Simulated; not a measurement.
# What HF and r²SCAN cost for C3H2Na

C3H2Na has 6 atoms, and is taken here with a charge of −1 and with spin multiplicity 1. A run at the r²SCAN-D4/def2-SVPD level (94 basis functions) took 1.3 s, on 1 thread of an Intel Xeon 6975P-C (Granite Rapids). Every run below took under ten seconds.

Neighbour distances: Na–C 2.28 to 2.93 Å, C–C 1.38 to 1.49 Å, Na–H 1.65 Å, C–H 1.08 Å. Single points, computed with an electronic-structure code. Each run used 1 thread of an Intel Xeon 6975P-C (Granite Rapids).

| Method | Basis | Energy (hartree) | Wall time | Notes |
| --- | --- | --- | --- | --- |
| r²SCAN-D4 | def2-SVPD (94 functions) | −277.39217 | 1.3 s | no search from other starts |
| HF | STO-3G (26 functions) | −272.79749 | 0.10 s |  |

No ratio is drawn from the two times, since the runs differ in settings.

The r²SCAN-D4/def2-SVPD run was launched with `dft run input.yaml --threads 1 --pin off --max-ram 2610MiB --events-out events.jsonl --progress --plain --runs-dir runs`.

Each time is the wall time of a single run on a host shared with other jobs, which makes it rough. The times of the program are those of a development build of December 2026. Unless noted, its times include a search for a lower state from other starts. The results hold for the settings shown, and need not be converged.
